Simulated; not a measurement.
# What PBE and CCSD(T) cost for Li2Sn2

Li2Sn2 has 4 atoms, and is taken here with a charge of −1 and with spin multiplicity 4, which need not be its ground state. A run at the CCSD(T)/def2-TZVPD level (146 basis functions) needed 3.0 min, on 4 threads of an Arm Neoverse V2, building on an earlier run. Every run below took under five minutes.

Neighbour distances: Sn–Sn 2.86 Å, Li–Sn 2.80 to 2.89 Å, Li–Li 2.93 Å. Single points, computed with an electronic-structure code. Settings: unrestricted; no search from other starts. Each run used 4 threads of an Arm Neoverse V2.

| Method | Basis | Energy (hartree) | Correlation energy (hartree) | Wall time | Notes |
| --- | --- | --- | --- | --- | --- |
| LDA | def2-TZVPD (146 functions) | −442.77120 | – | 2.3 s | core potential; started from an earlier run |
| PBE-D4 | def2-TZVPD (146 functions) | −443.66491 | – | 3.5 s | core potential; started from an earlier run |
| r²SCAN-D4 | def2-TZVPD (146 functions) | −443.85831 | – | 16 s | core potential; started from an earlier run |
| HF | STO-3G (64 functions) | −11941.21266 | – | 1.4 s |  |
| BHLYP-D4 | def2-TZVPD (146 functions) | −443.55857 | – | 11 s | core potential; started from an earlier run |
| PBE0-D4 | def2-TZVPD (146 functions) | −443.68377 | – | 9.0 s | core potential; started from an earlier run |
| r²SCAN0-D4 | def2-TZVPD (146 functions) | −443.80111 | – | 19 s | core potential; started from an earlier run |
| PBE-QIDH | def2-TZVPD (146 functions) | −443.27946 | – | 8.5 s | 8 frozen orbitals; core potential; started from an earlier run |
| RPA@PBE | def2-TZVPD (146 functions) | −442.63932 | −1.02076 | 6.0 s | 8 frozen orbitals; core potential; started from an earlier run |
| CCSD(T) | def2-TZVPD (146 functions) | −442.36955 | −0.70188 | 3.0 min | 8 frozen orbitals; core potential; started from an earlier run |

No ratio to PBE-D4/def2-TZVPD is drawn for the higher levels, because of different settings or a start from an earlier run. The highest filled level lies above zero in at least one run, where the extra charge is then held only by the finite basis. ⟨S²⟩ of the unrestricted determinant reaches 4.31, against 3.75 for a pure spin state. The T1 diagnostic reaches 0.051, so coupled cluster is less dependable here than usual.

The CCSD(T)/def2-TZVPD run was launched with `dft run in.yaml --threads 4 --pin off --events-out ev --progress --plain --max-ram 3916MiB`.

Times are wall-clock times, each measured once on a shared host, where other jobs can slow it. The program was a development build of December 2026, and later builds may differ in speed. The results hold for the settings shown, and need not be converged.
